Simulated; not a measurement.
# What r²SCAN and CCSD(T) cost for GeSi3NH11

GeSi3NH11 (SMILES N[SiH2][SiH2][SiH2][GeH3]) has 16 atoms, and is taken here as neutral and with spin multiplicity 1. A run at the CCSD(T)/def2-SVP level (155 basis functions) took 66 s, on 2 threads of an Intel Xeon at 2.7 GHz. Every run below took under five minutes.

Neighbour distances include: Ge–Si 2.41 Å, Si–Si 2.36 to 2.37 Å, Si–N 1.74 Å, Ge–H 1.54 to 1.55 Å. Single points, run with an electronic-structure code. Each one ran with 2 threads of an Intel Xeon at 2.7 GHz.

| Method | Basis | Energy (hartree) | Correlation energy (hartree) | Wall time | Notes |
| --- | --- | --- | --- | --- | --- |
| MP2 | def2-TZVPP (359 functions) | −3003.95675 | −0.86024 | 32 s | 25 frozen orbitals |
| CCSD(T) | def2-SVP (155 functions) | −3003.26823 | −0.81415 | 66 s | 25 frozen orbitals |

No ratio is drawn from the two times, since the runs differ in settings.

Another geometry was used too. Neighbour distances include: Ge–Si 2.35 Å, Si–Si 2.32 to 2.33 Å, Si–N 1.73 Å, Ge–H 1.50 to 1.51 Å. Single point, run with an electronic-structure code. Settings: def2-SVP (155 functions); no search from other starts. r²SCAN-D4 took 5.4 s on 2 threads of an Intel Xeon at 2.7 GHz. Result: energy −3006.15964 hartree, HOMO–LUMO gap 4.89 eV.

The CCSD(T)/def2-SVP run was launched with `dft run input.yaml --threads 2 --pin off --max-ram 5220MiB --events-out events.jsonl --progress --plain --runs-dir runs`.

Each time is the wall time of a single run on a host shared with other jobs, which makes it rough. The times of the program are those of a development build of December 2026. Unless noted, its times include a search for a lower state from other starts. Results belong to these settings; their convergence is not shown here.
